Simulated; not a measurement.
# How long does r²SCAN take for Cr3Co?

The system is a crystal of composition Cr3Co. A run at the r²SCAN level (4 atoms, 12×12×12 k mesh) finished in 21 s, on 1 thread of an Arm Neoverse V1. Every run below took under five minutes.

Cell: 4 atoms, space group Pm-3m, edges of 3.565 Å, angles of 90°, 11.33 Å³ per atom. Single points with forces and stress, run with an electronic-structure code. Settings: a 12×12×12 k mesh. Each one ran with 1 thread of an Arm Neoverse V1.

| Method | Basis | Gap (eV) | Pressure (GPa) | Wall time | Notes |
| --- | --- | --- | --- | --- | --- |
| PBE | PAW, 420 eV | none | 0.0 | 2.1 min | spin-polarised; also populations |
| r²SCAN | PAW, 500 eV | none | −6.5 | 21 s | no spin polarisation |

No cost ratio is given, since the runs differ in settings.

The r²SCAN run was launched with `dft run input.yaml --threads 1 --pin off --max-ram 2560MiB --backend cpu --events-out ev --progress --plain --runs-dir out`.

Times are wall-clock times, each measured once on a host shared with other jobs, which makes it rough. The times of the program are those of a development build of December 2026. Some runs may not have reached the lowest state. The results hold for the settings shown, and need not be converged.
